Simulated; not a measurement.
The cost of calculations on C3H11BrSi2

C3H11BrSi2 (SMILES CC(C)[SiH]([SiH3])Br) has 17 atoms, and is taken here as neutral and with spin multiplicity 1. A run at the CCSD(T)/def2-SVP level (165 basis functions) finished in 50 s, on 4 threads of an Arm Neoverse V1.

Neighbour distances include: Si–Br 2.25 Å, Si–Si 2.35 Å, Si–C 1.89 Å, C–C 1.53 Å. Single points, computed with an electronic-structure code. Hardware for each run: 4 threads of an Arm Neoverse V1.

Method   Basis                       Energy (hartree)  Correlation energy (hartree)  Wall time  Notes
MP2      def2-TZVPP (379 functions)  −3271.46813       −1.05983                      14 s       22 frozen orbitals
CCSD(T)  def2-SVP (165 functions)    −3270.73430       −0.97487                      50 s       22 frozen orbitals

No ratio is drawn from the two times, since the runs differ in settings.

Another geometry was used too. Neighbour distances include: Si–Br 2.25 Å, Si–Si 2.32 Å, Si–C 1.91 Å, C–C 1.52 to 1.53 Å. Single point, computed with an electronic-structure code. Settings: def2-SVP (165 functions); no search from other starts. r²SCAN-D4 took 2.6 s on 4 threads of an Arm Neoverse V1. Result: energy −3273.41073 hartree.

The CCSD(T)/def2-SVP run was launched with:
    dft run input.yaml --threads 4 --pin off --max-ram 7830MiB --events-out events.jsonl --progress --plain --runs-dir runs

Each time is the wall time of a single run on a host shared with other jobs, which makes it rough. The times of the program are those of a development build of December 2026. Unless noted, its times include a search for a lower state from other starts. The results hold for the settings shown, and need not be converged.
